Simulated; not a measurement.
# CH3ClMoO2S at 2 levels of theory: results, times and hardware

CH3ClMoO2S has 9 atoms, and is taken here with a charge of +1 and with spin multiplicity 2. A run at the PBE0/def2-SVPD level (178 basis functions) needed 23 s, on 2 threads of an Arm Neoverse V2. Every run below took under a minute.

Neighbour distances include: Mo–Cl 2.27 Å, Mo–S 2.11 Å, Mo–O 1.66 to 1.82 Å, C–O 1.40 Å. Single point, run with an electronic-structure code. Settings: def2-SVPD (178 functions); unrestricted; core potential. PBE0 took 23 s on 2 threads of an Arm Neoverse V2. Result: energy −1115.85011 hartree.

Another geometry was used too. Neighbour distances include: Mo–Cl 2.25 Å, Mo–S 2.11 Å, Mo–O 1.67 to 1.83 Å, C–O 1.41 Å. Single point with forces, computed with an electronic-structure code. Settings: def2-mTZVPP (169 functions); unrestricted; no search from other starts; core potential. r²SCAN took 4.1 s on 4 threads of an Intel Xeon Platinum 8488C (Sapphire Rapids). Result: energy −1116.76190 hartree.

The PBE0/def2-SVPD run was launched with `dft run input.yaml --threads 2 --pin off --max-ram 5220MiB --events-out events.jsonl --progress --plain --runs-dir runs`.

Times are wall-clock times, each measured once on a host shared with other jobs, which makes it rough. The program was a development build of December 2026, and later builds may differ in speed. Unless noted, its times include a search for a lower state from other starts. Results belong to these settings; their convergence is not shown here.
